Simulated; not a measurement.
# How long does r²SCAN take for K2NaBCl6?

The system is a periodic cell of composition K2NaBCl6. A run at the r²SCAN level (10 atoms, 4×4×4 k mesh) needed 2.7 min, on 4 threads of an Arm Neoverse V2. Every run below took under five minutes.

Cell: 10 atoms, space group P1, edges of 5.595, 5.595 and 9.034 Å, angles of 84.7°, 84.6° and 89.1°, 28.03 Å³ per atom. Single points with forces and stress, computed with an electronic-structure code. Settings: no spin polarisation. Each one ran with 4 threads of an Arm Neoverse V2.

| Method | Basis | k mesh | Gap (eV) | Pressure (GPa) | Largest force (eV/Å) | Wall time | Notes |
| --- | --- | --- | --- | --- | --- | --- | --- |
| PBE | PAW, 420 eV | 4×4×2 | 4.85 | 0.0 | 0.008 | 4.0 s |  |
| PBEsol | PAW, 420 eV | 4×4×4 | 4.75 | −1.1 | 0.160 | 94 s | also bands on a path, DOS, Bader charges, populations and fields on a grid |
| r²SCAN | PAW, 500 eV | 4×4×4 | 5.53 | −0.9 | 0.076 | 2.7 min | also bands on a path, DOS, Bader charges and populations |

No ratio to PBE is drawn for r²SCAN, since the runs differ in settings.

The r²SCAN run was launched with `dft run input.yaml --threads 4 --pin off --max-ram 8192MiB --backend cpu --events-out ev --progress --plain --runs-dir out`.

Each time is the wall time of a single run on a host shared with other jobs, which makes it rough. The times of the program are those of a development build of December 2026. Gaps are read on the k mesh, which can miss the band edges. The results hold for the settings shown, and need not be converged.
